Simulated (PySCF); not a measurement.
What PBE0 and B3LYP cost for AsSO3

AsSO3 (SMILES [O-][As]([O-])([O-])=S) has 5 atoms, and is taken here with a charge of −3 and with spin multiplicity 1. An NMR calculation at the B3LYP/pcSseg-2 level (214 basis functions) finished in 14 s in PySCF, on 1 thread of an Arm Neoverse V2. Every run below took under a minute.

Neighbour distances: As–S 2.36 Å, As–O 1.70 Å. NMR calculations, run with PySCF 2.14.0 (with in-house routines). Settings: density fitting. Each one ran with 1 thread of an Arm Neoverse V2.

Method  Basis                     HOMO–LUMO gap (eV)  Wall time  Notes
B3LYP   pcSseg-2 (214 functions)  5.50                14 s
PBE0    pcSseg-1 (116 functions)  6.56                5.1 s      continuum solvent, water

No ratio is drawn from the two times, since the runs differ in settings.

Each time is the wall time of a single run on a host shared with other jobs, which makes it rough. The results hold for the settings shown, and need not be converged.
